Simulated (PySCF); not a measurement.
# The cost of calculations on C8H8

C8H8 (SMILES C1=CC2C=CC1C=C2) has 16 atoms, and is taken here as neutral and with spin multiplicity 1. An NMR calculation at the PBE0/pcSseg-1 level (176 basis functions) took 24 s in PySCF, on 1 thread of an Arm Neoverse V2. Every run below took under a minute.

Neighbour distances: C–C 1.32 to 1.52 Å, C–H 1.07 to 1.09 Å. NMR calculations, run with PySCF 2.14.0 (with in-house routines). Settings: pcSseg-1 (176 functions); density fitting. Each run used 1 thread of an Arm Neoverse V2.
- KT3 (also fields on a grid): 24 s; mean C shielding 69.2 ppm, mean H shielding 25.44 ppm, HOMO–LUMO gap 3.99 eV
- PBE0 (also field gradients and fields on a grid): 24 s; mean C shielding 61.0 ppm, mean H shielding 25.17 ppm, HOMO–LUMO gap 6.02 eV
- mPW1PW91 (also field gradients): 20 s; mean C shielding 60.1 ppm, mean H shielding 25.25 ppm, HOMO–LUMO gap 6.03 eV

No ratio to KT3 is drawn for PBE0 or mPW1PW91, since the runs differ in settings.

Times are wall-clock times, each measured once on a host shared with other jobs, which makes it rough. Results belong to these settings; their convergence is not shown here.
